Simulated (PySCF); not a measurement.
# How long does B3LYP take for C5H5S2?

C5H5S2 (SMILES C=Cc1cs[cH+]s1) has 12 atoms, and is taken here with a charge of +1 and with spin multiplicity 1. An NMR calculation at the B3LYP/IGLO-II level (210 basis functions) needed 33 s in PySCF, on 1 thread of an Intel Xeon Platinum 8488C (Sapphire Rapids). Every run below took under a minute.

Neighbour distances: C–S 1.68 to 1.75 Å, C–C 1.33 to 1.44 Å, C–H 1.08 Å. NMR calculations with field gradients and a triplet excitation, run with PySCF 2.14.0 (with in-house routines). Settings: density fitting.

| Method | Basis | Mean C shielding (ppm) | Mean H shielding (ppm) | HOMO–LUMO gap (eV) | Wall time | Hardware | Notes |
| --- | --- | --- | --- | --- | --- | --- | --- |
| LDA | pcSseg-0 (81 functions) | 28.2 | 24.52 | 2.46 | 12 s | 1 thread, Intel Xeon Platinum 8488C (Sapphire Rapids) |  |
| B3LYP | IGLO-II (210 functions) | 26.8 | 24.24 | 4.07 | 33 s | 1 thread, Intel Xeon Platinum 8488C (Sapphire Rapids) | continuum solvent, water |
| PBE0 | pcSseg-1 (158 functions) | 29.6 | 23.60 | 4.14 | 16 s | 1 thread, Arm Neoverse V2 |  |

No ratio to LDA/pcSseg-0 is drawn for B3LYP/IGLO-II or PBE0/pcSseg-1, since the runs differ in hardware or settings.

Each time is the wall time of a single run on a shared host, where other jobs can slow it. Results belong to these settings; their convergence is not shown here.
